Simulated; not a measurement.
# What HF and r²SCAN cost for CH3FLiN

CH3FLiN has 7 atoms, and is taken here as neutral and with spin multiplicity 1. A run at the r²SCAN-D4/def2-SVP level (66 basis functions) took 2.6 s, on 1 thread of an Intel Xeon at 2.5 GHz (Skylake/Cascade Lake). Every run below took under ten seconds.

Neighbour distances include: C–F 1.34 Å, C–N 1.23 Å, Li–N 2.00 Å, Li–C 2.37 Å. Single points, computed with an electronic-structure code. Each run used 1 thread of an Intel Xeon at 2.5 GHz (Skylake/Cascade Lake).

| Method | Basis | Energy (hartree) | Wall time | Notes |
| --- | --- | --- | --- | --- |
| r²SCAN-D4 | def2-SVP (66 functions) | −201.70824 | 2.6 s | no search from other starts |
| HF | STO-3G (23 functions) | −198.20871 | 0.35 s |  |

No cost ratio is given, since the runs differ in settings.

The r²SCAN-D4/def2-SVP run was launched with `dft run input.yaml --threads 1 --pin off --max-ram 2610MiB --events-out events.jsonl --progress --plain --runs-dir runs`.

Times are wall-clock times, each measured once on a host shared with other jobs, which makes it rough. The times of the program are those of a development build of December 2026. Unless noted, its times include a search for a lower state from other starts. Results belong to these settings; their convergence is not shown here.
